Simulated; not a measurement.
# How long does CCSD(T) take for SnHCl2?

SnHCl2 has 4 atoms, and is taken here with a charge of +1 and with spin multiplicity 1. A run at the CCSD(T)/def2-TZVPP level (148 basis functions) finished in 11 s, on 2 threads of an Arm Neoverse V1.

Neighbour distances: Sn–Cl 2.23 Å, Sn–H 1.68 Å. Single points, computed with an electronic-structure code. Settings: def2-TZVPP (148 functions); core potential. Hardware for each run: 2 threads of an Arm Neoverse V1.
- PBE-D4: 2.0 s; energy −1134.71657 hartree
- r²SCAN-D4: 4.2 s; energy −1135.10942 hartree
- B3LYP-D4: 3.3 s; energy −1135.19469 hartree
- PBE0-D4: 3.2 s; energy −1134.79535 hartree, HOMO–LUMO gap 6.27 eV
- ωB97M-V: 9.1 s; energy −1134.99415 hartree
- CCSD(T) (14 frozen orbitals): 11 s; energy −1133.46758 hartree, correlation energy −0.72245 hartree

On like hardware and at like settings, r²SCAN-D4 took about 2.1 times as long as PBE-D4, ωB97M-V about 4.5 times and CCSD(T) about 5.5 times.

The CCSD(T) run was launched with `dft run in.yaml --threads 2 --pin off --events-out ev --progress --plain --max-ram 4352MiB`.

Each time is the wall time of a single run on a shared host, where other jobs can slow it. The times of the program are those of a development build of December 2026. Unless noted, its times include a search for a lower state from other starts. Results belong to these settings; their convergence is not shown here.
